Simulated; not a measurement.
# CHAgN: results and run times by method

CHAgN (SMILES C#N.[Ag+]) has 4 atoms, and is taken here with a charge of +1 and with spin multiplicity 1. A run at the CCSD(T)/def2-TZVPPD level (147 basis functions) took 15 s, on 2 threads of an AMD EPYC 9R45 (Zen 5). Every run below took under a minute.

Neighbour distances: C–N 1.14 Å, C–H 1.08 Å. No bond of normal length joins Ag and CHN, which come within 4.27 Å. Single points, computed with an electronic-structure code. Settings: def2-TZVPPD (147 functions); core potential. Each run used 2 threads of an AMD EPYC 9R45 (Zen 5).
- PBE-D4: 0.75 s; energy −240.05336 hartree
- r²SCAN-D4: 1.1 s; energy −240.14779 hartree
- B3LYP-D4: 0.90 s; energy −240.21918 hartree
- PBE0-D4: 0.85 s; energy −240.04661 hartree, HOMO–LUMO gap 3.90 eV
- ωB97M-V: 2.4 s; energy −240.07911 hartree
- CCSD(T) (2 frozen orbitals): 15 s; energy −239.78135 hartree, correlation energy −0.96918 hartree

At the same numerical settings on the same kind of machine, ωB97M-V took about 2.2 times as long as r²SCAN-D4, and CCSD(T) about 13 times. No ratio to r²SCAN-D4 is drawn for B3LYP-D4 or PBE0-D4, because of a very short run.

The CCSD(T) run was launched with `dft run in.yaml --threads 2 --pin off --events-out ev --progress --plain --max-ram 5222MiB`.

Times are wall-clock times, each measured once on a host shared with other jobs, which makes it rough. The times of the program are those of a development build of December 2026. Unless noted, its times include a search for a lower state from other starts. The results hold for the settings shown, and need not be converged.
